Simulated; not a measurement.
# CH9AlBNSi at 8 levels of theory: results, times and hardware

CH9AlBNSi (SMILES C[SiH2][B](N)[AlH2]) has 14 atoms, and is taken here as neutral and with spin multiplicity 1. A run at the CCSD(T)/def2-TZVPP level (303 basis functions) needed 3.6 min, on 4 threads of an AMD EPYC 9B45 (Zen 5). Every run below took under five minutes.

Neighbour distances include: Si–C 1.88 Å, B–Si 2.02 Å, Al–B 2.15 Å, B–N 1.39 Å. Single points, computed with an electronic-structure code. Each one ran with 4 threads of an AMD EPYC 9B45 (Zen 5).

| Method | Basis | Energy (hartree) | Correlation energy (hartree) | HOMO–LUMO gap (eV) | Dipole (D) | Wall time | Notes |
| --- | --- | --- | --- | --- | --- | --- | --- |
| PBE-D4 | def2-TZVPP (303 functions) | −654.66126 | – | 2.58 | 2.32 | 1.7 s | also forces |
| r²SCAN-D4 | def2-TZVPP (303 functions) | −654.98713 | – | 2.95 | 2.28 | 3.0 s | also forces |
| PBE0-D4 | def2-TZVPP (303 functions) | −654.73477 | – | 4.44 | – | 2.6 s |  |
| ωB97M-V | def2-TZVPP (303 functions) | −655.00415 | – | 8.21 | 2.26 | 8.5 s | also forces |
| ωB97X-V | def2-TZVPP (303 functions) | −654.99898 | – | 8.65 | – | 5.5 s |  |
| B2PLYP | def2-TZVPP (303 functions) | −654.76343 | – | – | – | 4.8 s | 13 frozen orbitals |
| MP2 | def2-QZVPP (581 functions) | −653.93731 | −0.74716 | – | – | 25 s | 13 frozen orbitals |
| CCSD(T) | def2-TZVPP (303 functions) | −653.96365 | −0.79519 | – | – | 3.6 min | 13 frozen orbitals |

On like hardware and at like settings, r²SCAN-D4/def2-TZVPP took about 1.8 times as long as PBE-D4/def2-TZVPP, and ωB97M-V/def2-TZVPP about 5.0 times. No ratio to PBE-D4/def2-TZVPP is drawn for the other higher levels, since the runs differ in settings.

The CCSD(T)/def2-TZVPP run was launched with `dft run in.yaml --threads 4 --pin off --events-out ev --progress --plain --max-ram 10444MiB`.

Each time is the wall time of a single run on a host shared with other jobs, which makes it rough. The times of the program are those of a development build of December 2026. Unless noted, its times include a search for a lower state from other starts. Results belong to these settings; their convergence is not shown here.
